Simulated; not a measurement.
# How long does PBE0 take for C14H18?

C14H18 has 32 atoms, and is taken here with a charge of −1 and with spin multiplicity 2. A run at the PBE0-D4/def2-SVP level (286 basis functions) took 2.2 min, on 4 threads of an Arm Neoverse V2. Every run below took under five minutes.

Neighbour distances: C–C 1.24 to 1.55 Å, C–H 1.11 Å. Single points, computed with an electronic-structure code. Settings: def2-SVP (286 functions); unrestricted; no search from other starts. Hardware for each run: 4 threads of an Arm Neoverse V2.

| Method | Energy (hartree) | Wall time | Notes |
| --- | --- | --- | --- |
| PBE-D4 | −543.06395 | 65 s | started from an earlier run |
| B97M-V | −543.77437 | 4.6 min | started from an earlier run |
| PBE0-D4 | −543.12879 | 2.2 min |  |

No ratio to PBE-D4 is drawn for B97M-V or PBE0-D4, because of different settings or a start from an earlier run. The highest filled level lies above zero in at least one run, where the extra charge is then held only by the finite basis.

The PBE0-D4 run was launched with `dft run in.yaml --threads 4 --pin off --events-out ev --progress --plain --max-ram 6963MiB`.

Each time is the wall time of a single run on a host shared with other jobs, which makes it rough. The program was a development build of December 2026, and later builds may differ in speed. Results belong to these settings; their convergence is not shown here.
